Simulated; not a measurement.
# Timings for PtSi6: PBE, RPA@PBE and more

PtSi6 has 7 atoms, and is taken here with a charge of −1 and with spin multiplicity 2. A run at the RPA@PBE/def2-TZVPD level (301 basis functions) finished in 16 s, on 4 threads of an Intel Xeon Platinum 8488C (Sapphire Rapids), building on an earlier run. Every run below took under a minute.

Neighbour distances: Pt–Si 2.32 to 2.69 Å, Si–Si 2.28 to 2.60 Å. Single points, computed with an electronic-structure code. Settings: def2-TZVPD (301 functions); unrestricted; no search from other starts; core potential; started from an earlier run. Each one ran with 4 threads of an Intel Xeon Platinum 8488C (Sapphire Rapids).

| Method | Energy (hartree) | Correlation energy (hartree) | Wall time | Notes |
| --- | --- | --- | --- | --- |
| PBE-D4 | −1855.66095 | – | 9.5 s | also forces |
| r²SCAN-D4 | −1856.34555 | – | 21 s |  |
| PBE0-D4 | −1855.71709 | – | 19 s |  |
| B2PLYP | −1855.52251 | – | 36 s | 30 frozen orbitals |
| MP2 | −1853.18464 | −1.20223 | 23 s | 30 frozen orbitals |
| RPA@PBE | −1853.64688 | −1.77987 | 16 s | 30 frozen orbitals |

No ratio to PBE-D4 is drawn for the higher levels, since the runs differ in settings. ⟨S²⟩ of the unrestricted determinant reaches 1.70, against 0.75 for a pure spin state.

The RPA@PBE run was launched with `dft run in.yaml --threads 4 --pin off --events-out ev --progress --plain --max-ram 4787MiB`.

Each time is the wall time of a single run on a shared host, where other jobs can slow it. The program was a development build of December 2026, and later builds may differ in speed. Results belong to these settings; their convergence is not shown here.
